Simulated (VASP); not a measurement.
# What PBE and r²SCAN cost for MgH2O2

The system is a crystal of composition MgH2O2. A run at the r²SCAN level (5 atoms, 3×3×2 k mesh) finished in 28 s in VASP, with 1 MPI rank on an AMD EPYC 7R13 (Zen 3). Every run below took under a minute.

Cell: 5 atoms, space group P3m1, edges of 3.395, 3.395 and 4.585 Å, angles of 90°, 90° and 120°, 9.16 Å³ per atom. Single points with forces and stress, run with VASP 6.6.1. Settings: no spin polarisation.

| Method | Basis | k mesh | Gap (eV) | Pressure (GPa) | Largest force (eV/Å) | Wall time | Hardware |
| --- | --- | --- | --- | --- | --- | --- | --- |
| PBE | PAW (H, Mg, O), 520 eV | 9×9×6 | 4.14 | −0.3 | 0.253 | 55 s | 1 MPI rank, AMD EPYC 7R43 (Zen 3) |
| r²SCAN | PAW (H, Mg, O), 660 eV | 3×3×2 | 4.78 | −4.3 | 0.844 | 28 s | 1 MPI rank, AMD EPYC 7R13 (Zen 3) |

No cost ratio is given, since the runs differ in hardware and settings. The time of r²SCAN includes a first step with PBE, which took 7.0 s. A busy host probably lengthened the run of r²SCAN.

Each step of the r²SCAN run was launched with `mpirun -np 1 vasp_std > vasp.out`.

Each time is the wall time of a single run on a shared host, where other jobs can slow it. Gaps are read on the k mesh, which can miss the band edges. The 3×3×2 mesh is coarse, and a denser one would cost more. Results belong to these settings; their convergence is not shown here.
